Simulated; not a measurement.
# Timings for Ga16As15N: PBEsol and HSE06

The system is a periodic cell of composition Ga16As15N. A run at the HSE06 level (64 atoms, 1×1×1 shifted k mesh) took 61 s, on one NVIDIA GB300 GPU and 8 threads of an Arm Neoverse V2. Every run below took under five minutes.

Cell: 64 atoms, edges of 11.169 Å, angles of 90°, 21.77 Å³ per atom. Single point with forces, populations and analysis of states, run with an electronic-structure code. Settings: plane waves to 420 eV with PAW; a 1×1×1 shifted k mesh; no spin polarisation; symmetry off. HSE06 took 61 s on one NVIDIA GB300 GPU and 8 threads of an Arm Neoverse V2. Result: gap 1.88 eV, largest force 0.043 eV/Å.

At one k point in this cell, the results of HSE06 may be off.

Starting cell: 64 atoms, edges of 11.181 Å, angles of 90°, 21.84 Å³ per atom. Relaxation of the atoms and part of the cell, computed with an electronic-structure code. Further output: populations. Settings: plane waves to 420 eV with PAW; a 1×1×1 shifted k mesh; no spin polarisation; symmetry off. PBEsol took 12 s on one NVIDIA GB300 GPU and 8 threads of an Arm Neoverse V2. Result: relaxed volume 21.77 Å³/atom, gap 1.05 eV.

The HSE06 run was launched with `dft run in.yaml --threads 8 --pin off --max-ram 118750MiB --runs-dir r --events-out ev --progress --plain --backend cuda --devices 0,`.

Times are wall-clock times, each measured once on a host shared with other jobs, which makes it rough. Other jobs may have used the GPU too. The program was a development build of December 2026, and later builds may differ in speed. Gaps are read on the k mesh, which can miss the band edges. The results hold for the settings shown, and need not be converged.
